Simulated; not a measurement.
What LDA and CCSD(T) cost for C2F2GeN2

C2F2GeN2 (SMILES N#[C][Ge]([F])([F])[C]#N) has 7 atoms, and is taken here as neutral and with spin multiplicity 1. A run at the CCSD(T)/def2-TZVPP level (234 basis functions) took 2.3 min, on 4 threads of an Intel Xeon Platinum 8488C (Sapphire Rapids). Every run below took under five minutes.

Neighbour distances: Ge–F 1.70 Å, Ge–C 1.89 Å, C–N 1.15 Å. Single points, run with an electronic-structure code. Hardware for each run: 4 threads of an Intel Xeon Platinum 8488C (Sapphire Rapids).

Method     Basis                       Energy (hartree)  Correlation energy (hartree)  HOMO–LUMO gap (eV)  Dipole (D)  Wall time  Notes
LDA        def2-TZVPP (234 functions)  −2456.60915       –                             5.97                –           1.9 s
revPBE-D4  def2-TZVPP (234 functions)  −2462.34325       –                             6.20                –           1.4 s
B97M-V     def2-TZVPP (234 functions)  −2462.13153       –                             6.85                –           3.5 s
r²SCAN-D4  def2-TZVPP (234 functions)  −2462.41389       –                             6.74                0.95        2.7 s      also forces
HSE06-D4   def2-TZVPP (234 functions)  −2461.91900       –                             7.90                –           2.4 s
PBE0-D4    def2-TZVPP (234 functions)  −2461.93536       –                             8.69                –           2.1 s
ωB97X-V    def2-TZVPP (234 functions)  −2462.29108       –                             13.40               –           4.6 s
PBE-QIDH   def2-TZVPP (234 functions)  −2461.55751       –                             –                   –           4.1 s      15 frozen orbitals
MP2        def2-QZVPP (431 functions)  −2460.91648       −1.75152                      –                   –           16 s       15 frozen orbitals
RPA@PBE    def2-TZVPP (234 functions)  −2461.09394       −2.08338                      –                   –           3.7 s      15 frozen orbitals
CCSD(T)    def2-TZVPP (234 functions)  −2460.55766       −1.45118                      –                   –           2.3 min    15 frozen orbitals

On like hardware and at like settings, PBE-QIDH/def2-TZVPP took about 3.0 times as long as revPBE-D4/def2-TZVPP, RPA@PBE/def2-TZVPP about 2.7 times and CCSD(T)/def2-TZVPP about 100 times. No ratio to revPBE-D4/def2-TZVPP is drawn for r²SCAN-D4/def2-TZVPP or MP2/def2-QZVPP, since the runs differ in settings.

The CCSD(T)/def2-TZVPP run was launched with:
    dft run in.yaml --threads 4 --pin off --events-out ev --progress --plain --max-ram 10444MiB

Times are wall-clock times, each measured once on a shared host, where other jobs can slow it. The program was a development build of December 2026, and later builds may differ in speed. Unless noted, its times include a search for a lower state from other starts. The results hold for the settings shown, and need not be converged.
